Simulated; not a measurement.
# What PBE and CCSD(T) cost for CH2AlSi

CH2AlSi has 5 atoms, and is taken here as neutral and with spin multiplicity 2. A run at the CCSD(T)/def2-TZVPP level (143 basis functions) took 36 s, on 2 threads of an Arm Neoverse V1. Every run below took under a minute.

Neighbour distances: Al–Si 2.87 Å, Si–C 1.69 Å, Al–C 1.81 Å, H–H 0.75 Å. No bond of normal length joins CAlSi and H2, which come within 2.83 Å. Single points, run with an electronic-structure code. Settings: def2-TZVPP (143 functions); unrestricted. Each run used 2 threads of an Arm Neoverse V1.
- PBE-D4: 3.2 s; energy −570.76362 hartree
- r²SCAN-D4: 8.5 s; energy −571.01212 hartree
- B3LYP-D4: 4.1 s; energy −571.14416 hartree
- PBE0-D4: 4.8 s; energy −570.80355 hartree
- ωB97M-V: 15 s; energy −571.03513 hartree
- CCSD(T) (11 frozen orbitals): 36 s; energy −570.11993 hartree, correlation energy −0.37860 hartree

No ratio to PBE-D4 is drawn for the higher levels, because of different settings or searches for a lower state. ⟨S²⟩ of the unrestricted determinant reaches 0.95, against 0.75 for a pure spin state. The T1 diagnostic reaches 0.064, so coupled cluster is less dependable here than usual.

The CCSD(T) run was launched with `dft run in.yaml --threads 2 --pin off --events-out ev --progress --plain --max-ram 4352MiB`.

Times are wall-clock times, each measured once on a host shared with other jobs, which makes it rough. The program was a development build of December 2026, and later builds may differ in speed. Unless noted, its times include a search for a lower state from other starts. Results belong to these settings; their convergence is not shown here.
